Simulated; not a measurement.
# Timings for Si21H30: PBE, PBE0 and more

Si21H30 has 51 atoms, and is taken here with a charge of +1 and with spin multiplicity 2. A run at the PBE0-D4/def2-SVP level (528 basis functions) finished in 10 s, on one NVIDIA H100 GPU and 2 threads of an AMD EPYC 7R13 (Zen 3).

Neighbour distances: Si–Si 2.34 to 2.41 Å, Si–H 1.49 to 1.51 Å. Single points, run with an electronic-structure code. Settings: def2-SVP (528 functions); unrestricted; no search from other starts; density fitting. Each run used one NVIDIA H100 GPU and 2 threads of an AMD EPYC 7R13 (Zen 3).

| Method | Energy (hartree) | Wall time | Notes |
| --- | --- | --- | --- |
| PBE-D4 | −6092.34182 | 9.5 s | started from an earlier run |
| r²SCAN-D4 | −6094.90057 | 12 s | started from an earlier run |
| HF | −6082.90412 | 9.0 s | started from an earlier run |
| PBE0-D4 | −6092.95258 | 10 s |  |
| r²SCAN0-D4 | −6094.82172 | 13 s | started from an earlier run |
| ωB97X-V | −6094.41761 | 23 s | started from an earlier run |

No ratio to PBE-D4 is drawn for the higher levels, because of different settings or a start from an earlier run.

The PBE0-D4 run was launched with `dft run in.yaml --threads 2 --pin off --events-out ev --progress --plain --max-ram 20480MiB --backend cuda --devices 0, --max-vram 18GiB`.

Times are wall-clock times, each measured once on a host shared with other jobs, which makes it rough. Other jobs may have used the GPU too. The program was a development build of December 2026, and later builds may differ in speed. The results hold for the settings shown, and need not be converged.
